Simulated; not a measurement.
# Sr2HfZrO6 at 2 levels of theory: results, times and hardware

The system is a periodic cell of composition Sr2HfZrO6. A run at the HSE06+SOC level (40 atoms, 1×1×1 k mesh) finished in 12 min, on 7 threads of an Arm Neoverse V2.

Cell: 40 atoms, edges of 8.157 Å, angles of 90°, 13.57 Å³ per atom. Single point with forces, populations and analysis of states, computed with an electronic-structure code. Settings: plane waves to 420 eV with PAW; a 1×1×1 k mesh; noncollinear spin. HSE06+SOC took 12 min on 7 threads of an Arm Neoverse V2. Result: gap 5.45 eV, largest force 0.153 eV/Å.

Starting cell: 40 atoms, edges of 8.238 Å, angles of 90°, 13.98 Å³ per atom. Relaxation of the atoms and part of the cell, run with an electronic-structure code. Further output: populations. Settings: plane waves to 420 eV with PAW; a 1×1×1 shifted k mesh; no spin polarisation; symmetry off. PBEsol took 78 s on 7 threads of an Arm Neoverse V2. Result: relaxed volume 13.57 Å³/atom, gap 4.55 eV.

The HSE06+SOC run was launched with `dft run in.yaml --threads 7 --pin off --max-ram 13300MiB --runs-dir r --events-out ev --progress --plain`.

Times are wall-clock times, each measured once on a host shared with other jobs, which makes it rough. The times of the program are those of a development build of December 2026. With spin, its times can include a search for a lower state. Gaps are read on the k mesh, which can miss the band edges. The 1×1×1 mesh is coarse, and a denser one would cost more. The results hold for the settings shown, and need not be converged.
